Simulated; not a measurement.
CH8AlGaSi: results and run times by method

CH8AlGaSi has 12 atoms, and is taken here with a charge of +1 and with spin multiplicity 2. A run at the BHLYP/aug-cc-pVTZ level (389 basis functions) took 19 s, on 4 threads of an Intel Xeon 6975P-C (Granite Rapids).

Neighbour distances include: Ga–Al 2.51 Å, Si–C 1.85 Å, Al–C 1.98 Å, Ga–H 1.58 Å. Single point, run with an electronic-structure code. Settings: def2-TZVPD (249 functions); unrestricted. wPBEh took 22 s on 4 threads of an Intel Xeon 6975P-C (Granite Rapids). Result: energy −2498.87518 hartree.

Another geometry was used too. Neighbour distances include: Ga–Al 2.54 Å, Si–C 1.85 Å, Al–C 1.96 Å, Ga–H 1.59 to 1.60 Å. The geometry need not be a minimum. Single point with forces, computed with an electronic-structure code. Settings: aug-cc-pVTZ (389 functions); restricted open-shell. BHLYP took 19 s on 4 threads of an Intel Xeon 6975P-C (Granite Rapids). Result: energy −2499.37190 hartree.

The BHLYP/aug-cc-pVTZ run was launched with:
    dft run in.yaml --threads 4 --pin off --events-out ev --progress --plain --max-ram 10444MiB

Times are wall-clock times, each measured once on a shared host, where other jobs can slow it. The times of the program are those of a development build of December 2026. Unless noted, its times include a search for a lower state from other starts. Results belong to these settings; their convergence is not shown here.
